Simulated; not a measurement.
# How long does CCSD(T) take for AlSn2H7?

AlSn2H7 (SMILES [AlH2][SnH2][SnH3]) has 10 atoms, and is taken here as neutral and with spin multiplicity 1. A run at the CCSD(T)/def2-SVP level (105 basis functions) took 14 s, on 2 threads of an Arm Neoverse V1. Every run below took under a minute.

Neighbour distances: Sn–Sn 2.79 Å, Al–Sn 2.65 Å, Sn–H 1.72 Å, Al–H 1.59 Å. Single points, computed with an electronic-structure code. Settings: core potential. Each run used 2 threads of an Arm Neoverse V1.
- PBE0 (def2-TZVPD, 218 functions; also forces): 11 s; energy −675.10248 hartree, HOMO–LUMO gap 4.79 eV, dipole 0.74 D
- MP2 (def2-TZVPP, 240 functions; 13 frozen orbitals): 7.5 s; energy −673.43102 hartree, correlation energy −0.75547 hartree
- CCSD(T) (def2-SVP, 105 functions; 13 frozen orbitals): 14 s; energy −672.94314 hartree, correlation energy −0.37084 hartree

No ratio to PBE0/def2-TZVPD is drawn for MP2/def2-TZVPP or CCSD(T)/def2-SVP, since the runs differ in settings.

The CCSD(T)/def2-SVP run was launched with `dft run input.yaml --threads 2 --pin off --max-ram 4350MiB --events-out events.jsonl --progress --plain --runs-dir runs`.

Times are wall-clock times, each measured once on a shared host, where other jobs can slow it. The program was a development build of December 2026, and later builds may differ in speed. Unless noted, its times include a search for a lower state from other starts. The results hold for the settings shown, and need not be converged.
